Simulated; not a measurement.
# Timings for C3H11BFN: r²SCAN, CCSD(T) and more

C3H11BFN (SMILES CCC[NH2+][BH2-]F) has 17 atoms, and is taken here as neutral and with spin multiplicity 1. A run at the CCSD(T)/def2-SVP level (139 basis functions) finished in 27 s, on 4 threads of an Arm Neoverse V1. Every run below took under a minute.

Neighbour distances include: B–F 1.41 Å, C–N 1.48 Å, C–C 1.53 Å, B–N 1.66 Å. Single points, computed with an electronic-structure code. Each run used 4 threads of an Arm Neoverse V1.
- MP2 (def2-TZVPP, 340 functions; 6 frozen orbitals): 7.5 s; energy −299.88599 hartree, correlation energy −1.12464 hartree
- CCSD(T) (def2-SVP, 139 functions; 6 frozen orbitals): 27 s; energy −299.41480 hartree, correlation energy −0.99636 hartree

No cost ratio is given, since the runs differ in settings.

Another geometry was used too. Neighbour distances include: B–F 1.39 Å, C–N 1.46 Å, C–C 1.53 Å, B–N 1.66 Å. Single point, computed with an electronic-structure code. Settings: def2-SVP (139 functions); no search from other starts. r²SCAN-D4 took 1.9 s on 4 threads of an Arm Neoverse V1. Result: energy −300.05218 hartree.

The CCSD(T)/def2-SVP run was launched with `dft run input.yaml --threads 4 --pin off --max-ram 7830MiB --events-out events.jsonl --progress --plain --runs-dir runs`.

Times are wall-clock times, each measured once on a shared host, where other jobs can slow it. The times of the program are those of a development build of December 2026. Unless noted, its times include a search for a lower state from other starts. The results hold for the settings shown, and need not be converged.
